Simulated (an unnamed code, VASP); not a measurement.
# AuSnBr3: results and run times by method

The system is a crystal of composition AuSnBr3. A relaxation of cell and atoms at the r²SCAN+rVV10 level (10 atoms, 6×6×4 k mesh) finished in 1.9 h in VASP, with 1 MPI rank on an Intel Xeon (Emerald Rapids).

Starting cell: 10 atoms, space group P6_3/mmc, edges of 7.785, 7.785 and 5.097 Å, angles of 90°, 90° and 120°, 26.75 Å³ per atom. Relaxation of cell and atoms, computed with VASP 6.6.1. Settings: plane waves to 550 eV with PAW (Au, Br, Sn_d); a 6×6×4 k mesh; no spin polarisation. r²SCAN+rVV10 took 1.9 h with 1 MPI rank on an Intel Xeon (Emerald Rapids). Result: relaxed volume 27.65 Å³/atom, gap 0.69 eV.

The time of r²SCAN+rVV10 includes a first relaxation with PBE, which took 23 min.

Starting cell: 10 atoms, space group P6_3/mmc, edges of 7.525, 7.525 and 6.704 Å, angles of 90°, 90° and 120°, 32.88 Å³ per atom. Relaxation of cell and atoms, computed with the unnamed code. Settings: plane waves to 420 eV with PAW; a 6×6×6 k mesh; no spin polarisation; PBEsol. Result: relaxed volume 26.75 Å³/atom, no gap.

Each step of the r²SCAN+rVV10 run was launched with `mpirun -np 1 vasp_std > vasp.out`.

Each time is the wall time of a single run on a shared host, where other jobs can slow it. Gaps are read on the k mesh, which can miss the band edges. The results hold for the settings shown, and need not be converged.
